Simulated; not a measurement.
CH5AlBrCl: results and run times by method

CH5AlBrCl has 9 atoms, and is taken here as neutral and with spin multiplicity 1. A geometry optimisation at the B3LYP-D4/def2-SVP level (107 basis functions) needed 57 s, on 2 threads of an Arm Neoverse V1.

Neighbour distances at the start include: Al–Br 2.37 Å, Al–Cl 2.10 Å, Al–C 1.94 Å, C–H 1.10 Å. No bond of normal length joins CH3AlBrCl and H2, which come within 2.56 Å. Geometry optimisation, computed with an electronic-structure code. Settings: def2-SVP (107 functions). B3LYP-D4 took 57 s on 2 threads of an Arm Neoverse V1. Result: energy −3317.53567 hartree, dipole 2.14 D.

Neighbour distances at the start include: Al–Br 2.38 Å, Al–Cl 2.11 Å, Al–C 1.94 Å, C–H 1.11 Å. No bond of normal length joins CH3AlBrCl and H2, which come within 2.47 Å. Geometry optimisation, computed with an electronic-structure code. Settings: def2-SVP (107 functions). PBE took 27 s on 2 threads of an Arm Neoverse V2. Result: energy −3316.67476 hartree, dipole 2.24 D.

The B3LYP-D4 run was launched with:
    dft run input.yaml --threads 2 --pin off --max-ram 3072MiB --backend cpu --events-out ev --progress --plain --runs-dir out

Times are wall-clock times, each measured once on a host shared with other jobs, which makes it rough. The program was a development build of December 2026, and later builds may differ in speed. Unless noted, its times include a search for a lower state from other starts. The results hold for the settings shown, and need not be converged.
